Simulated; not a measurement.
# ZrIn3: results and run times by method

The system is a crystal of composition ZrIn3. A relaxation of cell and atoms at the r²SCAN level (8 atoms, 8×8×8 k mesh) took 2.6 min, on 1 thread of a virtual AMD Turin (Zen 5). Every run below took under five minutes.

Starting cell: 8 atoms, space group Pm-3n, edges of 5.675 Å, angles of 90°, 22.85 Å³ per atom. Relaxations of cell and atoms, computed with an electronic-structure code. Settings: an 8×8×8 k mesh; no spin polarisation.

| Method | Basis | Relaxed volume (Å³/atom) | Gap (eV) | Wall time | Hardware |
| --- | --- | --- | --- | --- | --- |
| PBE | PAW, 420 eV | 23.99 | none | 4.0 min | 1 thread, Intel Xeon Platinum 8259CL (Cascade Lake) |
| r²SCAN | PAW, 500 eV | 23.44 | none | 2.6 min | 1 thread, virtual AMD Turin (Zen 5) |

No ratio is drawn from the two times, since the runs differ in hardware and settings.

The r²SCAN run was launched with `dft run input.yaml --threads 1 --pin off --max-ram 3072MiB --backend cpu --events-out ev --progress --plain --runs-dir out`.

Times are wall-clock times, each measured once on a host shared with other jobs, which makes it rough. The program was a development build of December 2026, and later builds may differ in speed. The results hold for the settings shown, and need not be converged.
